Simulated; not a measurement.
# CBrFSi at 2 levels of theory: results, times and hardware

CBrFSi (SMILES FC(=[Si])Br) has 4 atoms, and is taken here as neutral and with spin multiplicity 1. A run at the r²SCAN-D4/def2-SVP level (78 basis functions) needed 0.98 s, on 1 thread of an Intel Xeon 6975P-C (Granite Rapids).

Neighbour distances: C–Br 1.94 Å, Si–C 1.79 Å, C–F 1.36 Å. Single points, computed with an electronic-structure code. Each run used 1 thread of an Intel Xeon 6975P-C (Granite Rapids).
- r²SCAN-D4 (def2-SVP, 78 functions; no search from other starts): 0.98 s; energy −3000.87753 hartree
- HF (STO-3G, 37 functions): 0.18 s; energy −2965.58736 hartree

No cost ratio is given, since the runs differ in settings.

The r²SCAN-D4/def2-SVP run was launched with `dft run input.yaml --threads 1 --pin off --max-ram 2610MiB --events-out events.jsonl --progress --plain --runs-dir runs`.

Each time is the wall time of a single run on a host shared with other jobs, which makes it rough. The program was a development build of December 2026, and later builds may differ in speed. Unless noted, its times include a search for a lower state from other starts. Results belong to these settings; their convergence is not shown here.
